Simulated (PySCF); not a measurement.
# C5H11N: results and run times by method

C5H11N (SMILES CN1CC1(C)C) has 17 atoms, and is taken here as neutral and with spin multiplicity 1. An NMR calculation at the PBE0/pcSseg-1 level (157 basis functions) took 16 s in PySCF, on 1 thread of an Intel Xeon Platinum 8488C (Sapphire Rapids). Every run below took under a minute.

Neighbour distances: C–N 1.44 to 1.45 Å, C–C 1.48 to 1.51 Å, C–H 1.08 to 1.10 Å. NMR calculation, run with PySCF 2.14.0 (with in-house routines). Settings: pcSseg-1 (157 functions); density fitting; continuum solvent, methanol. PBE0 took 16 s on 1 thread of an Intel Xeon Platinum 8488C (Sapphire Rapids). Result: mean C shielding 154.7 ppm, mean H shielding 30.14 ppm, HOMO–LUMO gap 8.09 eV.

Neighbour distances: C–N 1.44 to 1.45 Å, C–C 1.48 to 1.51 Å, C–H 1.08 to 1.10 Å. NMR calculation with field gradients, run with PySCF 2.14.0 (with in-house routines). Settings: ANO-RCC-VDZP (139 functions); density fitting; continuum solvent, methanol. B3LYP took 25 s on 1 thread of an Arm Neoverse V1. Result: mean C shielding 154.7 ppm, mean H shielding 30.31 ppm, HOMO–LUMO gap 6.38 eV.

Times are wall-clock times, each measured once on a host shared with other jobs, which makes it rough. The results hold for the settings shown, and need not be converged.
